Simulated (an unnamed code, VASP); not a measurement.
What r²SCAN cost for WCo19

The system is a slab of composition WCo19. A relaxation of the atoms at the r²SCAN+rVV10 level (20 atoms, 12×12×1 k mesh) needed 4.3 min in the unnamed code, on one NVIDIA H100 GPU and 2 threads of an AMD EPYC 7R13 (Zen 3).

Starting cell: 20 atoms, edges of 4.937, 4.937 and 19.967 Å, angles of 90°, 90° and 120°. Relaxation of the atoms, run with the unnamed code. Further output: populations. Settings: plane waves to 500 eV with PAW (an earlier set); a 12×12×1 k mesh; spin-polarised. r²SCAN+rVV10 took 4.3 min on one NVIDIA H100 GPU and 2 threads of an AMD EPYC 7R13 (Zen 3). Result: no gap, net moment 30.10 μB.

Another structure of this composition: 20 atoms, edges of 4.857, 4.857 and 19.838 Å, angles of 90°, 90° and 120°. Single point with forces, stress and populations, run with VASP 6.6.1. Settings: plane waves to 520 eV with PAW (Co, W_sv); a 6×6×1 k mesh; spin-polarised; LDA. Result: no gap, largest force 0.065 eV/Å, net moment 25.28 μB.

Each time is the wall time of a single run on a host shared with other jobs, which makes it rough. Other jobs may have used the GPU too. The times of the unnamed code are those of a development build of December 2026. With spin, its times can include a search for a lower state. Some runs may not have reached the lowest state. The results hold for the settings shown, and need not be converged.
